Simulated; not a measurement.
# How long does r²SCAN take for COSSi?

COSSi (SMILES [Si-2]=[O+]C#[S+]) has 4 atoms, and is taken here as neutral and with spin multiplicity 1. A run at the r²SCAN-D4/def2-SVP level (64 basis functions) finished in 0.81 s, on 2 threads of an Arm Neoverse V2. Every run below took under ten seconds.

Neighbour distances: C–S 1.61 Å, Si–O 1.58 Å, C–O 1.30 Å. Single points, run with an electronic-structure code. Hardware for each run: 2 threads of an Arm Neoverse V2.
- r²SCAN-D4 (def2-SVP, 64 functions; no search from other starts): 0.81 s; energy −800.47504 hartree
- HF (STO-3G, 28 functions): 0.28 s; energy −789.82531 hartree

No ratio is drawn from the two times, since the runs differ in settings.

The r²SCAN-D4/def2-SVP run was launched with `dft run input.yaml --threads 2 --pin off --max-ram 4350MiB --events-out events.jsonl --progress --plain --runs-dir runs`.

Each time is the wall time of a single run on a host shared with other jobs, which makes it rough. The program was a development build of December 2026, and later builds may differ in speed. Unless noted, its times include a search for a lower state from other starts. Results belong to these settings; their convergence is not shown here.
